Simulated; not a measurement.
# C2H3MgSi: results and run times by method

C2H3MgSi (SMILES C#C[SiH2][Mg]) has 7 atoms, and is taken here as neutral and with spin multiplicity 2. A run at the CCSD(T)/def2-SVP level (79 basis functions) needed 18 s, on 1 thread of an Arm Neoverse V1. Every run below took under a minute.

Neighbour distances include: Mg–Si 2.67 Å, Si–C 1.85 Å, C–C 1.22 Å, Si–H 1.50 Å. Single points, computed with an electronic-structure code. Settings: unrestricted. Each one ran with 1 thread of an Arm Neoverse V1.
- PBE0 (def2-TZVPD, 179 functions; also forces): 17 s; energy −567.20152 hartree, dipole 2.12 D
- MP2 (def2-TZVPP, 178 functions; 8 frozen orbitals): 13 s; energy −566.58687 hartree, correlation energy −0.60121 hartree
- CCSD(T) (def2-SVP, 79 functions; 8 frozen orbitals): 18 s; energy −566.14193 hartree, correlation energy −0.41799 hartree

No ratio to PBE0/def2-TZVPD is drawn for MP2/def2-TZVPP or CCSD(T)/def2-SVP, since the runs differ in settings.

Another geometry was used too. Neighbour distances include: Mg–Si 2.60 Å, Si–C 1.88 Å, C–C 1.21 Å, Si–H 1.49 to 1.51 Å. Single point, computed with an electronic-structure code. Settings: def2-SVP (79 functions); unrestricted; no search from other starts. r²SCAN-D4 took 5.1 s on 1 thread of an Arm Neoverse V1. Result: energy −567.15671 hartree.

The CCSD(T)/def2-SVP run was launched with `dft run input.yaml --threads 1 --pin off --max-ram 2610MiB --events-out events.jsonl --progress --plain --runs-dir runs`.

Times are wall-clock times, each measured once on a shared host, where other jobs can slow it. The times of the program are those of a development build of December 2026. Unless noted, its times include a search for a lower state from other starts. Results belong to these settings; their convergence is not shown here.
